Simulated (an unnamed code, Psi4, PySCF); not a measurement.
CH4O: results and run times by method

CH4O has 6 atoms, and is taken here as neutral and with spin multiplicity 1. A run at the CCSDT(Q)/cc-pVTZ level (116 basis functions) needed 8.5 s in the unnamed code, on one NVIDIA H100 GPU and 5 threads of an AMD EPYC 7R13 (Zen 3).

Neighbour distances: C–O 1.42 Å, O–H 0.97 Å, C–H 1.09 to 1.10 Å. Single points, computed with the unnamed code.

Method    Basis                    Energy (hartree)  Correlation energy (hartree)  HOMO–LUMO gap (eV)  Wall time  Hardware                                            Notes
PBE       cc-pVQZ (230 functions)  −115.63743        –                             6.17                1.1 s      1 × NVIDIA H100 + 5 threads, AMD EPYC 7R13 (Zen 3)
r²SCAN    cc-pVQZ (230 functions)  −115.71054        –                             –                   1.1 s      1 × NVIDIA H100 + 5 threads, AMD EPYC 7R13 (Zen 3)
HF        cc-pVQZ (230 functions)  −115.09789        –                             –                   2.1 s      1 thread, AMD EPYC 7R13 (Zen 3)                     unrestricted
B3LYP     cc-pVQZ (230 functions)  −115.78360        –                             –                   1.2 s      1 × NVIDIA H100 + 5 threads, AMD EPYC 7R13 (Zen 3)
PBE0      cc-pVQZ (230 functions)  −115.64423        –                             8.70                1.1 s      1 × NVIDIA H100 + 5 threads, AMD EPYC 7R13 (Zen 3)
ωB97M-V   cc-pVQZ (230 functions)  −115.72231        –                             12.39               1.4 s      1 × NVIDIA H100 + 5 threads, AMD EPYC 7R13 (Zen 3)
PBE-QIDH  cc-pVQZ (230 functions)  −115.63970        –                             –                   1.4 s      1 × NVIDIA H100 + 5 threads, AMD EPYC 7R13 (Zen 3)  2 frozen orbitals
RPA@PBE   cc-pVQZ (230 functions)  −115.82857        −0.75199                      –                   1.6 s      1 × NVIDIA H100 + 5 threads, AMD EPYC 7R13 (Zen 3)  2 frozen orbitals
CCSD(T)   cc-pVQZ (230 functions)  −115.58875        −0.49086                      –                   1.8 s      1 × NVIDIA H100 + 5 threads, AMD EPYC 7R13 (Zen 3)  2 frozen orbitals
BCCD(T)   cc-pVQZ (230 functions)  −115.58883        −0.49094                      –                   1.7 s      1 × NVIDIA H100 + 5 threads, AMD EPYC 7R13 (Zen 3)  2 frozen orbitals
CCSDT(Q)  cc-pVTZ (116 functions)  −115.55154        −0.46311                      –                   8.5 s      1 × NVIDIA H100 + 5 threads, AMD EPYC 7R13 (Zen 3)  2 frozen orbitals
CCSDTQ    cc-pVDZ (48 functions)   −115.42143        −0.37283                      –                   15 s       1 × NVIDIA H100 + 5 threads, AMD EPYC 7R13 (Zen 3)  2 frozen orbitals
full CI   STO-3G (14 functions)    −113.66789        –                             –                   1.1 s      1 thread, AMD EPYC 7R13 (Zen 3)                     2 frozen orbitals

No ratio to PBE/cc-pVQZ is drawn for the higher levels, because of different hardware or settings or a GPU on a shared host.

Another geometry was used too. Neighbour distances: C–O 1.41 Å, O–H 0.96 Å, C–H 1.09 to 1.10 Å. Single points, run with PySCF 2.14.0.

Method      Basis                    Energy (hartree)  Correlation energy (hartree)  HOMO–LUMO gap (eV)  Dipole (D)  Notes
PBE         STO-3G (14 functions)    −114.02771        –                             9.74                1.32
r²SCAN      STO-3G (14 functions)    −114.12082        –                             10.91               1.35
HF          STO-3G (14 functions)    −113.54680        –                             25.72               1.48
B3LYP       STO-3G (14 functions)    −114.17007        –                             12.92               1.37
B2PLYP      STO-3G (14 functions)    −113.99210        –                             –                   –           2 frozen orbitals
MP2         STO-3G (14 functions)    −113.63341        −0.08661                      –                   –           2 frozen orbitals
CISD        STO-3G (14 functions)    −113.65897        −0.11217                      –                   –           2 frozen orbitals
G₀W₀@SVWN5  def2-SVP (48 functions)  –                 –                             14.10               –
CCSD(T)     STO-3G (14 functions)    −113.66477        −0.11797                      –                   –           2 frozen orbitals
CCSDT       STO-3G (14 functions)    −113.66498        −0.11818                      –                   –           2 frozen orbitals

No ratio to PBE/STO-3G is drawn for the higher levels, because of different hardware or settings or a very short run. The GW gap is that between quasiparticle levels. CCSDT/STO-3G lies 0.21 millihartree below CCSD(T)/STO-3G.

Neighbour distances at the start: C–O 1.41 Å, O–H 0.96 Å, C–H 1.09 to 1.10 Å. Geometry optimisations, run with the unnamed code.

Method     Basis                       Energy (hartree)  Correlation energy (hartree)  Dipole (D)  Wall time  Hardware                                        Notes
PBE-D4     def2-TZVPP (118 functions)  −115.63382        –                             1.58        6.0 s      2 threads, Arm Neoverse V2
r²SCAN-D4  def2-TZVPP (118 functions)  −115.70617        –                             1.62        10 s       2 threads, Arm Neoverse V2
B3LYP-D4   def2-TZVPP (118 functions)  −115.78104        –                             1.66        5.7 s      2 threads, Arm Neoverse V2
B2PLYP     def2-TZVPP (118 functions)  −115.68275        –                             –           18 s       2 threads, Arm Neoverse V2                      2 frozen orbitals
MP2        def2-TZVPP (118 functions)  −115.52199        −0.42704                      –           6.5 s      2 threads, Intel Xeon 6975P-C (Granite Rapids)  2 frozen orbitals
CCSD(T)    cc-pV(T+d)Z                 −115.55079        −0.46167                      –           64 s       4 threads, Arm Neoverse V1                      2 frozen orbitals

No ratio to PBE-D4/def2-TZVPP is drawn for the higher levels, because of different hardware or settings or possibly different numbers of steps.

Neighbour distances: C–O 1.41 Å, O–H 0.96 Å, C–H 1.09 to 1.10 Å. Single points, computed with Psi4 1.11. Settings: def2-TZVP (86 functions).

Method  Energy (hartree)  Correlation energy (hartree)  HOMO–LUMO gap (eV)  Dipole (D)  Notes
PBE     −115.62920        –                             6.38                1.60        also forces
r²SCAN  −115.70284        –                             7.60                1.64        also forces
HF      −115.09238        –                             15.97               1.81        also forces
B3LYP   −115.77558        –                             8.34                1.68        also forces
B2PLYP  −115.67633        –                             –                   –           2 frozen orbitals; density fitting for correlation
MP2     −115.50754        −0.41516                      –                   –           2 frozen orbitals
MP3     −115.52412        −0.43173                      –                   –           2 frozen orbitals
CCSD    −115.52798        −0.43560                      –                   –           2 frozen orbitals

No ratio to PBE is drawn for the higher levels, since the runs differ in hardware or settings. MP2 gives 95 % of the correlation energy of CCSD.

The CCSDT(Q)/cc-pVTZ run was launched with:
    dft run in.yaml --threads 5 --pin off --events-out ev --progress --plain --max-ram 90624MiB --backend cuda --devices 0, --max-vram 75GiB

Times are wall-clock times, each measured once on a shared host, where other jobs can slow it. The times of the unnamed code are those of a development build of December 2026. Unless noted, its times include a search for a lower state from other starts. The results hold for the settings shown, and need not be converged.
